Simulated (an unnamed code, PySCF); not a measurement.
# WHO3F at 14 levels of theory: results, times and hardware

WHO3F (SMILES [O]=[W](=[O])([OH])[F]) has 6 atoms, and is taken here as neutral and with spin multiplicity 1. A run at the CCSD(T)/def2-TZVPP level (194 basis functions) took 95 s in the unnamed code, on 4 threads of an Arm Neoverse V2.

Neighbour distances: W–F 1.86 Å, W–O 1.70 to 1.87 Å, O–H 0.96 Å. Single points, run with the unnamed code. Settings: core potential. Hardware for each run: 4 threads of an Arm Neoverse V2.

| Method | Basis | Energy (hartree) | Correlation energy (hartree) | HOMO–LUMO gap (eV) | Dipole (D) | Wall time | Notes |
| --- | --- | --- | --- | --- | --- | --- | --- |
| LDA | def2-TZVPP (194 functions) | −391.27596 | – | 4.90 | – | 0.75 s |  |
| revPBE-D4 | def2-TZVPP (194 functions) | −393.58505 | – | 4.96 | – | 1.2 s |  |
| B97M-V | def2-TZVPP (194 functions) | −393.48609 | – | 5.51 | – | 4.6 s |  |
| r²SCAN-D4 | def2-TZVPP (194 functions) | −393.49281 | – | 5.40 | 3.24 | 2.8 s | also forces |
| HSE06-D4 | def2-TZVPP (194 functions) | −393.22750 | – | 6.57 | – | 1.6 s |  |
| PBE0-D4 | def2-TZVPP (194 functions) | −393.24148 | – | 7.36 | – | 1.5 s |  |
| r²SCANh-D4 | def2-TZVPP (194 functions) | −393.43683 | – | 6.31 | – | 2.8 s |  |
| PBE-QIDH | def2-TZVPP (194 functions) | −393.09789 | – | – | – | 3.3 s | 4 frozen orbitals |
| MP2 | def2-QZVPP (339 functions) | −392.95680 | −1.62085 | – | – | 7.0 s | 4 frozen orbitals |
| RPA@PBE | def2-TZVPP (194 functions) | −393.31636 | −2.09105 | – | – | 3.7 s | 4 frozen orbitals |
| CCSD(T) | def2-TZVPP (194 functions) | −392.80394 | −1.48395 | – | – | 95 s | 4 frozen orbitals |

With matching settings and hardware, PBE-QIDH/def2-TZVPP took about 2.6 times as long as revPBE-D4/def2-TZVPP, RPA@PBE/def2-TZVPP about 3.0 times and CCSD(T)/def2-TZVPP about 76 times. No ratio to revPBE-D4/def2-TZVPP is drawn for r²SCAN-D4/def2-TZVPP or MP2/def2-QZVPP, since the runs differ in settings.

The geometry is the same as above. Single points, run with PySCF 2.14.0. Settings: def2-SVP (93 functions); core potential. Each run used 1 thread of an Intel Xeon at 2.7 GHz.

| Method | Energy (hartree) | Correlation energy (hartree) | HOMO–LUMO gap (eV) | Dipole (D) | Notes |
| --- | --- | --- | --- | --- | --- |
| BP86 | −393.29641 | – | 4.92 | 3.25 | also forces |
| HF | −390.86107 | – | 14.96 | 3.67 | also forces |
| PBE0 | −392.80510 | – | 7.34 | 3.34 | also forces |
| MP2 | −392.00722 | −1.14615 | – | – | 4 frozen orbitals; also forces |
| CCSD(T) | −391.99315 | −1.13208 | – | – | 4 frozen orbitals |

MP2 gives 101 % of the correlation energy of CCSD(T).

The CCSD(T)/def2-TZVPP run was launched with `dft run in.yaml --threads 4 --pin off --events-out ev --progress --plain --max-ram 10444MiB`.

Times are wall-clock times, each measured once on a shared host, where other jobs can slow it. The times of the unnamed code are those of a development build of December 2026. Unless noted, its times include a search for a lower state from other starts. The results hold for the settings shown, and need not be converged.
